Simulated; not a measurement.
The cost of calculations on C3H6N2O

C3H6N2O (SMILES CN(C=N)C=O) has 12 atoms, and is taken here as neutral and with spin multiplicity 1. A run at the CCSD(T)/def2-TZVPP level (270 basis functions) needed 3.7 min, on 4 threads of an AMD EPYC 7R43 (Zen 3). Every run below took under five minutes.

Neighbour distances: C–O 1.20 Å, C–N 1.26 to 1.44 Å, N–H 1.02 Å, C–H 1.09 to 1.10 Å. Single points, computed with an electronic-structure code. Each run used 4 threads of an AMD EPYC 7R43 (Zen 3).

Method     Basis                       Energy (hartree)  Correlation energy (hartree)  HOMO–LUMO gap (eV)  Dipole (D)  Wall time  Notes
PBE-D4     def2-TZVPP (270 functions)  −302.42731        –                             4.59                1.04        2.6 s      also forces
r²SCAN-D4  def2-TZVPP (270 functions)  −302.61094        –                             5.14                1.02        4.0 s      also forces
PBE0-D4    def2-TZVPP (270 functions)  −302.43414        –                             7.17                –           3.2 s
ωB97M-V    def2-TZVPP (270 functions)  −302.66197        –                             11.59               0.87        10 s       also forces
ωB97X-V    def2-TZVPP (270 functions)  −302.67813        –                             11.75               –           7.0 s
B2PLYP     def2-TZVPP (270 functions)  −302.53742        –                             –                   –           6.5 s      6 frozen orbitals
MP2        def2-QZVPP (522 functions)  −302.19097        −1.20441                      –                   –           30 s       6 frozen orbitals
CCSD(T)    def2-TZVPP (270 functions)  −302.17642        −1.20354                      –                   –           3.7 min    6 frozen orbitals

With matching settings and hardware, r²SCAN-D4/def2-TZVPP took about 1.5 times as long as PBE-D4/def2-TZVPP, and ωB97M-V/def2-TZVPP about 3.8 times. No ratio to PBE-D4/def2-TZVPP is drawn for the other higher levels, since the runs differ in settings.

The CCSD(T)/def2-TZVPP run was launched with:
    dft run in.yaml --threads 4 --pin off --events-out ev --progress --plain --max-ram 10444MiB

Times are wall-clock times, each measured once on a shared host, where other jobs can slow it. The program was a development build of December 2026, and later builds may differ in speed. Unless noted, its times include a search for a lower state from other starts. Results belong to these settings; their convergence is not shown here.
